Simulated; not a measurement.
# What r²SCAN and PBE0 cost for CH8BNO3

CH8BNO3 (SMILES CN.OB(O)O) has 14 atoms, and is taken here as neutral and with spin multiplicity 1. A geometry optimisation at the PBE0-D4/def2-SVP level (124 basis functions) took 26 s, on 4 threads of an Arm Neoverse N1. Every run below took under a minute.

Neighbour distances include: C–N 1.46 Å, B–O 1.36 Å, O–H 0.96 to 0.97 Å, N–H 1.02 Å. No bond of normal length joins CH5N and BH3O3, which come within 1.90 Å. Single points, computed with an electronic-structure code. Each one ran with 2 threads of an Arm Neoverse V1.
- r²SCAN-D4 (def2-SVP, 124 functions; no search from other starts): 2.3 s; energy −347.90684 hartree, HOMO–LUMO gap 7.33 eV
- HF (STO-3G, 38 functions): 0.18 s; energy −341.82566 hartree

No cost ratio is given, since the runs differ in settings.

Neighbour distances at the start include: B–O 1.36 to 1.43 Å, C–N 1.44 Å, O–H 0.96 Å, N–H 1.01 to 1.02 Å. No bond of normal length joins BH3O3 and CH5N, which come within 2.27 Å. Geometry optimisation, run with an electronic-structure code. Settings: def2-SVP (124 functions). PBE0-D4 took 26 s on 4 threads of an Arm Neoverse N1. Result: energy −347.71127 hartree, dipole 1.55 D.

The PBE0-D4/def2-SVP run was launched with `dft run input.yaml --threads 4 --pin off --max-ram 5120MiB --backend cpu --events-out ev --progress --plain --runs-dir out`.

Times are wall-clock times, each measured once on a host shared with other jobs, which makes it rough. The times of the program are those of a development build of December 2026. Unless noted, its times include a search for a lower state from other starts. The results hold for the settings shown, and need not be converged.
